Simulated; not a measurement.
# The cost of calculations on P2H

P2H has 3 atoms, and is taken here as neutral and with spin multiplicity 2. A run at the CCSD(T)/def2-QZVPP level (170 basis functions) finished in 46 s, on 4 threads of an Arm Neoverse V2. Every run below took under a minute.

Neighbour distances: P–P 1.99 Å, P–H 1.43 Å. Single points, run with an electronic-structure code.

| Method | Basis | Energy (hartree) | Correlation energy (hartree) | Dipole (D) | Wall time | Hardware | Notes |
| --- | --- | --- | --- | --- | --- | --- | --- |
| PBE | cc-pVDZ (41 functions) | −682.94157 | – | – | 1.4 s | 1 thread, AMD EPYC 7R13 (Zen 3) | unrestricted |
| revPBE | cc-pVDZ (41 functions) | −683.13223 | – | – | 1.3 s | 1 thread, AMD EPYC 7R13 (Zen 3) | unrestricted |
| r²SCAN | cc-pVDZ (41 functions) | −683.20380 | – | 0.78 | 2.2 s | 1 thread, AMD EPYC 7R13 (Zen 3) | unrestricted; also forces |
| HF | cc-pVDZ (41 functions) | −682.03136 | – | – | 0.39 s | 1 thread, AMD EPYC 7R13 (Zen 3) | unrestricted |
| B3LYP | cc-pVDZ (41 functions) | −683.29202 | – | – | 1.1 s | 1 thread, AMD EPYC 7R13 (Zen 3) | unrestricted |
| PBE0 | cc-pVDZ (41 functions) | −682.99685 | – | 0.75 | 1.4 s | 1 thread, AMD EPYC 7R13 (Zen 3) | unrestricted; also forces |
| ωB97M-V | cc-pVDZ (41 functions) | −683.21059 | – | 0.66 | 5.5 s | 1 thread, AMD EPYC 7R13 (Zen 3) | unrestricted; also forces |
| B2PLYP | cc-pVDZ (41 functions) | −682.99029 | – | – | 1.5 s | 1 thread, AMD EPYC 7R13 (Zen 3) | 10 frozen orbitals; unrestricted |
| RPA@PBE | cc-pVDZ (41 functions) | −682.38326 | −0.38191 | – | 2.1 s | 1 thread, AMD EPYC 7R13 (Zen 3) | 10 frozen orbitals; unrestricted |
| CCSD(T) | 6-31G (28 functions) | −682.03562 | −0.11685 | – | 3.0 s | 1 thread, AMD EPYC 7R13 (Zen 3) | 10 frozen orbitals; unrestricted; also forces |
| CCSD(T) | def2-QZVPP (170 functions) | −682.39339 | −0.32572 | – | 46 s | 4 threads, Arm Neoverse V2 | 10 frozen orbitals; unrestricted |
| CCSDT(Q) | cc-pVDZ (41 functions) | −682.27835 | −0.24699 | – | 20 s | 1 thread, AMD EPYC 7R13 (Zen 3) | 10 frozen orbitals; unrestricted |
| CCSDTQ | cc-pVDZ (41 functions) | −682.27826 | −0.24690 | – | 53 s | 1 × NVIDIA H100 + 2 threads, AMD EPYC 7R13 (Zen 3) | 10 frozen orbitals; unrestricted |
| full CI | 6-31G (28 functions) | −682.03717 | – | – | 20 s | 1 × NVIDIA H100 + 2 threads, AMD EPYC 7R13 (Zen 3) | 10 frozen orbitals; restricted open-shell |

No ratio to PBE/cc-pVDZ is drawn for the higher levels, because of different hardware or settings or searches for a lower state. ⟨S²⟩ of the unrestricted determinant reaches 1.29, against 0.75 for a pure spin state. The T1 diagnostic reaches 0.081, so coupled cluster is less dependable here than usual.

The CCSD(T)/def2-QZVPP run was launched with `dft run in.yaml --threads 4 --pin off --events-out ev --progress --plain --max-ram 9574MiB`.

Each time is the wall time of a single run on a shared host, where other jobs can slow it. Other jobs may have used the GPU too. The times of the program are those of a development build of December 2026. Unless noted, its times include a search for a lower state from other starts. Results belong to these settings; their convergence is not shown here.
